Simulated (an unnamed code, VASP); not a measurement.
# LaYH6: results and run times by method

The system is a crystal of composition LaYH6. A relaxation of cell and atoms at the r²SCAN+rVV10 level (8 atoms, 8×8×4 k mesh) took 20 min in VASP, with 1 MPI rank on an AMD EPYC (Zen 5).

Starting cell: 8 atoms, space group P4/mmm, edges of 3.376, 3.376 and 6.790 Å, angles of 90°, 9.67 Å³ per atom. Relaxation of cell and atoms, run with VASP 6.6.1. Settings: plane waves to 550 eV with PAW (H, La, Y_sv); an 8×8×4 k mesh; no spin polarisation. r²SCAN+rVV10 took 20 min with 1 MPI rank on an AMD EPYC (Zen 5). Result: relaxed volume 9.93 Å³/atom, gap 0.56 eV.

The time of r²SCAN+rVV10 includes a first relaxation with PBE, which took 3.3 min.

Starting cell: 8 atoms, space group P4/mmm, edges of 3.724, 3.724 and 7.434 Å, angles of 90°, 12.89 Å³ per atom. Relaxation of cell and atoms, run with the unnamed code. Settings: plane waves to 420 eV with PAW; a 6×6×4 k mesh; no spin polarisation; PBEsol. Result: relaxed volume 9.67 Å³/atom, gap 0.04 eV.

Each step of the r²SCAN+rVV10 run was launched with `mpirun -np 1 vasp_std > vasp.out`.

Times are wall-clock times, each measured once on a shared host, where other jobs can slow it. The unnamed code was a development build of December 2026. Gaps are read on the k mesh, which can miss the band edges. Results belong to these settings; their convergence is not shown here.
